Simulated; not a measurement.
# The cost of calculations on CH9HfNO3Si

CH9HfNO3Si has 16 atoms, and is taken here with a charge of +1 and with spin multiplicity 2. A run at the MP2/def2-QZVPP level (706 basis functions) needed 16 s, on one NVIDIA H100 GPU and 2 threads of an AMD EPYC 7R13 (Zen 3). Every run below took under a minute.

Neighbour distances include: Hf–O 1.92 to 1.96 Å, Hf–N 2.04 Å, Si–O 1.62 Å, C–O 1.39 Å. Single points, computed with an electronic-structure code. Settings: unrestricted; core potential. Hardware for each run: one NVIDIA H100 GPU and 2 threads of an AMD EPYC 7R13 (Zen 3).

| Method | Basis | Energy (hartree) | Correlation energy (hartree) | Wall time | Notes |
| --- | --- | --- | --- | --- | --- |
| PBE-D4 | def2-TZVPP (379 functions) | −661.08961 | – | 17 s |  |
| r²SCAN-D4 | def2-TZVPP (379 functions) | −661.40938 | – | 17 s |  |
| B3LYP-D4 | def2-TZVPP (379 functions) | −661.63267 | – | 9.6 s |  |
| PBE0-D4 | def2-TZVPP (379 functions) | −661.07499 | – | 11 s |  |
| ωB97M-V | def2-TZVPP (379 functions) | −661.33456 | – | 9.5 s |  |
| B2PLYP | def2-TZVPP (379 functions) | −661.11289 | – | 15 s | 10 frozen orbitals |
| MP2 | def2-TZVPP (379 functions) | −660.22061 | −1.49981 | 12 s | 10 frozen orbitals |
| MP2 | def2-QZVPP (706 functions) | −660.38480 | −1.63842 | 16 s | 10 frozen orbitals |

No ratio to PBE-D4/def2-TZVPP is drawn for the higher levels, because of different settings or searches for a lower state.

The MP2/def2-QZVPP run was launched with `dft run in.yaml --threads 2 --pin off --events-out ev --progress --plain --max-ram 20480MiB --backend cuda --devices 0, --max-vram 18GiB`.

Each time is the wall time of a single run on a host shared with other jobs, which makes it rough. Other jobs may have used the GPU too. The times of the program are those of a development build of December 2026. Unless noted, its times include a search for a lower state from other starts. Results belong to these settings; their convergence is not shown here.
